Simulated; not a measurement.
# Timings for CAlOSi: r²SCAN, PBE0 and more

CAlOSi (SMILES [Si]=[C]1[O][Al+]1) has 4 atoms, and is taken here with a charge of +1 and with spin multiplicity 1. A run at the PBE0/def2-TZVPD level (163 basis functions) took 23 s, on 1 thread of an Arm Neoverse V1. Every run below took under a minute.

Neighbour distances: Al–O 1.85 Å, Si–C 1.88 Å, Al–C 2.07 Å, C–O 1.28 Å. Single points, run with an electronic-structure code. Hardware for each run: 1 thread of an AMD EPYC 7R43 (Zen 3).
- r²SCAN-D4 (def2-SVP, 64 functions; no search from other starts): 2.9 s; energy −644.46252 hartree
- HF (STO-3G, 28 functions): 0.28 s; energy −635.58805 hartree

No cost ratio is given, since the runs differ in settings.

Another geometry was used too. Neighbour distances: Al–O 2.09 Å, Si–C 1.75 Å, Al–C 2.21 Å, C–O 1.24 Å. Single point, run with an electronic-structure code. Settings: def2-TZVPD (163 functions). PBE0 took 23 s on 1 thread of an Arm Neoverse V1. Result: energy −644.56242 hartree.

The PBE0/def2-TZVPD run was launched with `dft run input.yaml --threads 1 --pin off --max-ram 2610MiB --events-out events.jsonl --progress --plain --runs-dir runs`.

Each time is the wall time of a single run on a shared host, where other jobs can slow it. The program was a development build of December 2026, and later builds may differ in speed. Unless noted, its times include a search for a lower state from other starts. Results belong to these settings; their convergence is not shown here.
